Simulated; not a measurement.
# How long does r²SCAN take for CuTlHSO5?

The system is a crystal of composition CuTlHSO5. A run at the r²SCAN level (18 atoms, 5×4×3 k mesh) needed 70 s, on 4 threads of an Arm Neoverse V2. Every run below took under five minutes.

Cell: 18 atoms, space group P2_1/m, edges of 4.493, 5.888 and 8.854 Å, angles of 90°, 95.3° and 90°, 12.96 Å³ per atom. Single points with forces, stress, populations and field gradients, run with an electronic-structure code. Settings: a 5×4×3 k mesh; spin-polarised. Each run used 4 threads of an Arm Neoverse V2.

| Method | Basis | Gap (eV) | Pressure (GPa) | Largest force (eV/Å) | Net moment (μB) | Wall time |
| --- | --- | --- | --- | --- | --- | --- |
| PBE | PAW, 420 eV | 0.87 | 2.3 | 0.136 | 0.00 | 33 s |
| r²SCAN | PAW, 500 eV | 1.53 | −2.8 | 0.790 | 2.00 | 70 s |

No ratio is drawn from the two times, since the runs differ in settings.

The r²SCAN run was launched with `dft run input.yaml --threads 4 --pin off --max-ram 8192MiB --backend cpu --events-out ev --progress --plain --runs-dir out`.

Times are wall-clock times, each measured once on a shared host, where other jobs can slow it. The program was a development build of December 2026, and later builds may differ in speed. With spin, its times can include a search for a lower state. Gaps are read on the k mesh, which can miss the band edges. The results hold for the settings shown, and need not be converged.
